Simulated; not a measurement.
# What ωB97X-V and PBE-QIDH cost for CH6B2O

CH6B2O (SMILES BCBO) has 10 atoms, and is taken here as neutral and with spin multiplicity 3, which need not be its ground state. A run at the PBE-QIDH/def2-TZVP level (160 basis functions) needed 18 s, on 2 threads of an Arm Neoverse V2. Every run below took under a minute.

Neighbour distances include: B–O 1.43 Å, B–C 1.58 to 1.67 Å, O–H 0.92 Å, C–H 0.98 to 1.09 Å. The geometry need not be a minimum. Single point with forces, computed with an electronic-structure code. Settings: STO-3G (26 functions); unrestricted. ωB97X-V took 6.5 s on 2 threads of an Arm Neoverse V2. Result: energy −164.20743 hartree, dipole 3.15 D.

Another geometry was used too. Neighbour distances include: B–O 1.34 Å, B–C 1.36 to 1.67 Å, O–H 1.11 Å, C–H 1.14 to 1.20 Å. The geometry need not be a minimum. Single point with forces, computed with an electronic-structure code. Settings: def2-TZVP (160 functions); unrestricted; no search from other starts. PBE-QIDH (4 frozen orbitals) took 18 s on 2 threads of an Arm Neoverse V2. Result: energy −166.23210 hartree.

The PBE-QIDH/def2-TZVP run was launched with `dft run in.yaml --threads 2 --pin off --events-out ev --progress --plain --max-ram 4352MiB`.

Each time is the wall time of a single run on a shared host, where other jobs can slow it. The times of the program are those of a development build of December 2026. Unless noted, its times include a search for a lower state from other starts. The results hold for the settings shown, and need not be converged.
